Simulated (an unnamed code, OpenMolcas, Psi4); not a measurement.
# The cost of calculations on OsO4

OsO4 (SMILES [O]=[Os](=[O])(=[O])=[O]) has 5 atoms, and is taken here as neutral and with spin multiplicity 3, which need not be its ground state. A run at the CCSD(T)/def2-SVP level (88 basis functions) finished in 3.9 min in the unnamed code, on 1 thread of an Arm Neoverse V1.

Neighbour distances: Os–O 1.69 Å. Single points, run with the unnamed code. Settings: def2-SVP (88 functions); unrestricted; core potential. Hardware for each run: 1 thread of an Arm Neoverse V1.

| Method | Energy (hartree) | Correlation energy (hartree) | Wall time | Notes |
| --- | --- | --- | --- | --- |
| BLYP | −391.23521 | – | 1.9 min |  |
| revPBE | −391.26546 | – | 1.7 min |  |
| r²SCAN | −391.15203 | – | 5.5 min |  |
| HF | −388.81411 | – | 1.7 min |  |
| B3LYP | −391.23936 | – | 71 s |  |
| PBE0 | −390.88212 | – | 39 s |  |
| ωB97M-V | −391.00346 | – | 5.9 min |  |
| B2PLYP | −390.79450 | – | 62 s | 4 frozen orbitals |
| MP2 | −389.96227 | −1.14816 | 1.7 min | 4 frozen orbitals |
| RPA@PBE | −390.38655 | −1.72671 | 2.0 min | 4 frozen orbitals |
| CCSD(T) | −390.00511 | −1.19100 | 3.9 min | 4 frozen orbitals |

No ratio to BLYP is drawn for the higher levels, because of different settings or searches for a lower state. ⟨S²⟩ of the unrestricted determinant reaches 2.52, against 2.00 for a pure spin state. MP2 gives 96 % of the correlation energy of CCSD(T). The T1 diagnostic reaches 0.061, so coupled cluster is less dependable here than usual.

The geometry is the same as above. Single points, computed with Psi4 1.11. Settings: def2-SVP (88 functions); unrestricted; core potential.

| Method | Energy (hartree) | Correlation energy (hartree) | Dipole (D) | Notes |
| --- | --- | --- | --- | --- |
| BLYP | −391.23521 | – | 0.00 | also forces |
| r²SCAN | −391.14997 | – | 0.96 | also forces |
| HF | −388.81283 | – | 1.79 | also forces |
| PBE0 | −390.88211 | – | 1.19 | also forces |
| DSD-PBEP86 | −390.40112 | – | – | 4 frozen orbitals; density fitting for correlation |
| MP2 | −389.99229 | −1.17946 | – | 4 frozen orbitals |
| MP3 | −389.86050 | −1.04767 | – | 4 frozen orbitals |

⟨S²⟩ of the unrestricted determinant reaches 2.33, against 2.00 for a pure spin state.

The geometry is the same as above. Single points, run with OpenMolcas 26.06. Settings: def2-SVP (88 functions); unrestricted; core potential. Hardware for each run: 1 thread of an Arm Neoverse V2.

| Method | Energy (hartree) | Dipole (D) |
| --- | --- | --- |
| PBE | −391.02482 | 0.00 |
| r²SCAN | −391.15196 | 0.00 |
| HF | −388.81411 | 1.72 |
| B3LYP | −391.23936 | 1.07 |

⟨S²⟩ of the unrestricted determinant reaches 2.52, against 2.00 for a pure spin state.

The CCSD(T) run was launched with `dft run input.yaml --threads 1 --pin off --max-ram 3480MiB --events-out events.jsonl --progress --plain --runs-dir runs`.

Times are wall-clock times, each measured once on a host shared with other jobs, which makes it rough. The times of the unnamed code are those of a development build of December 2026. Unless noted, its times include a search for a lower state from other starts. Results belong to these settings; their convergence is not shown here.
